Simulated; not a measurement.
# TbN6H18 at 3 levels of theory: results, times and hardware

TbN6H18 has 25 atoms, and is taken here with a charge of +4 and with spin multiplicity 8, which need not be its ground state. A run at the B3LYP-D4/def2-TZVP level (387 basis functions) finished in 3.8 min, on 4 threads of an Arm Neoverse V1, building on an earlier run. Every run below took under five minutes.

Neighbour distances: Tb–N 2.50 Å, N–H 1.03 Å. Single points, run with an electronic-structure code. Settings: def2-TZVP (387 functions); unrestricted; no search from other starts; core potential; started from an earlier run. Hardware for each run: 4 threads of an Arm Neoverse V1.
- PBE-D4: 25 s; energy −1161.18558 hartree
- B3LYP-D4: 3.8 min; energy −1161.57829 hartree
- PBE0-D4: 4.1 min; energy −1161.02354 hartree

No ratio to PBE-D4 is drawn for B3LYP-D4 or PBE0-D4, because of a start from an earlier run.

The B3LYP-D4 run was launched with `dft run in.yaml --threads 4 --pin off --events-out ev --progress --plain --max-ram 6963MiB`.

Times are wall-clock times, each measured once on a host shared with other jobs, which makes it rough. The program was a development build of December 2026, and later builds may differ in speed. The results hold for the settings shown, and need not be converged.
